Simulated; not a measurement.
Timings for CH2AlISi: HF and r²SCAN

CH2AlISi (SMILES C#[Si][AlH][I]) has 6 atoms, and is taken here as neutral and with spin multiplicity 1. A run at the r²SCAN-D4/def2-SVP level (86 basis functions) needed 3.0 s, on 1 thread of an Arm Neoverse V1. Every run below took under ten seconds.

Neighbour distances include: Al–I 2.54 Å, Al–Si 2.39 Å, Si–C 1.71 Å, Al–H 1.56 Å. Single points, run with an electronic-structure code. Hardware for each run: 1 thread of an Arm Neoverse V1.

Method     Basis                    Energy (hartree)  Wall time  Notes
r²SCAN-D4  def2-SVP (86 functions)  −868.68471        3.0 s      no search from other starts; core potential
HF         STO-3G (52 functions)    −7413.71281       0.87 s

No ratio is drawn from the two times, since the runs differ in settings.

The r²SCAN-D4/def2-SVP run was launched with:
    dft run input.yaml --threads 1 --pin off --max-ram 2610MiB --events-out events.jsonl --progress --plain --runs-dir runs

Each time is the wall time of a single run on a host shared with other jobs, which makes it rough. The times of the program are those of a development build of December 2026. Unless noted, its times include a search for a lower state from other starts. Results belong to these settings; their convergence is not shown here.
